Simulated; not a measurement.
# What HF and r²SCAN cost for GeNHOClF

GeNHOClF (SMILES [NH-][O+]=[Ge]([F])[Cl]) has 6 atoms, and is taken here as neutral and with spin multiplicity 1. A run at the r²SCAN-D4/def2-SVP level (97 basis functions) took 2.6 s, on 1 thread of an Intel Xeon Platinum 8259CL (Cascade Lake). Every run below took under ten seconds.

Neighbour distances include: Ge–Cl 2.21 Å, Ge–F 1.88 Å, Ge–O 2.27 Å, N–O 1.21 Å. Single points, run with an electronic-structure code. Each run used 1 thread of an Intel Xeon Platinum 8259CL (Cascade Lake).

| Method | Basis | Energy (hartree) | HOMO–LUMO gap (eV) | Wall time | Notes |
| --- | --- | --- | --- | --- | --- |
| r²SCAN-D4 | def2-SVP (97 functions) | −2766.88229 | 1.70 | 2.6 s | no search from other starts |
| HF | STO-3G (43 functions) | −2732.47574 | – | 0.60 s |  |

No ratio is drawn from the two times, since the runs differ in settings.

The r²SCAN-D4/def2-SVP run was launched with `dft run input.yaml --threads 1 --pin off --max-ram 2610MiB --events-out events.jsonl --progress --plain --runs-dir runs`.

Times are wall-clock times, each measured once on a shared host, where other jobs can slow it. The times of the program are those of a development build of December 2026. Unless noted, its times include a search for a lower state from other starts. Results belong to these settings; their convergence is not shown here.
